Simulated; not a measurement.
# How long does CCSD(T) take for C4Nb?

C4Nb has 5 atoms, and is taken here as neutral and with spin multiplicity 2. A run at the CCSD(T)/def2-TZVPP level (180 basis functions) finished in 2.2 min, on 4 threads of an Intel Xeon 6975P-C (Granite Rapids), building on an earlier run. Every run below took under five minutes.

Neighbour distances: Nb–C 2.00 to 2.07 Å, C–C 1.35 to 1.37 Å. Single points, computed with an electronic-structure code. Settings: unrestricted; no search from other starts; core potential; started from an earlier run. Each one ran with 4 threads of an Intel Xeon 6975P-C (Granite Rapids).

| Method | Basis | Energy (hartree) | Correlation energy (hartree) | Dipole (D) | Wall time | Notes |
| --- | --- | --- | --- | --- | --- | --- |
| PBE-D4 | def2-TZVP (164 functions) | −209.05011 | – | – | 1.4 s |  |
| revPBE-D4 | def2-TZVP (164 functions) | −209.24738 | – | – | 1.4 s |  |
| r²SCAN-D4 | def2-TZVP (164 functions) | −209.14796 | – | 4.77 | 6.0 s | also forces |
| LC-ωPBE | def2-TZVP (164 functions) | −209.04716 | – | – | 4.0 s |  |
| PBE0-D4 | def2-TZVP (164 functions) | −209.00404 | – | – | 3.0 s |  |
| MP2 | def2-TZVP (164 functions) | −208.60326 | −0.98131 | – | 3.0 s | 4 frozen orbitals |
| RPA@PBE | def2-TZVP (164 functions) | −208.99301 | −1.43475 | – | 2.6 s | 4 frozen orbitals |
| CCSD(T) | def2-TZVPP (180 functions) | −208.70311 | −1.07813 | – | 2.2 min | 4 frozen orbitals |

No ratio to PBE-D4/def2-TZVP is drawn for the higher levels, because of different settings or a start from an earlier run. ⟨S²⟩ of the unrestricted determinant reaches 0.94, against 0.75 for a pure spin state.

The CCSD(T)/def2-TZVPP run was launched with `dft run in.yaml --threads 4 --pin off --events-out ev --progress --plain --max-ram 4787MiB`.

Each time is the wall time of a single run on a host shared with other jobs, which makes it rough. The times of the program are those of a development build of December 2026. Results belong to these settings; their convergence is not shown here.
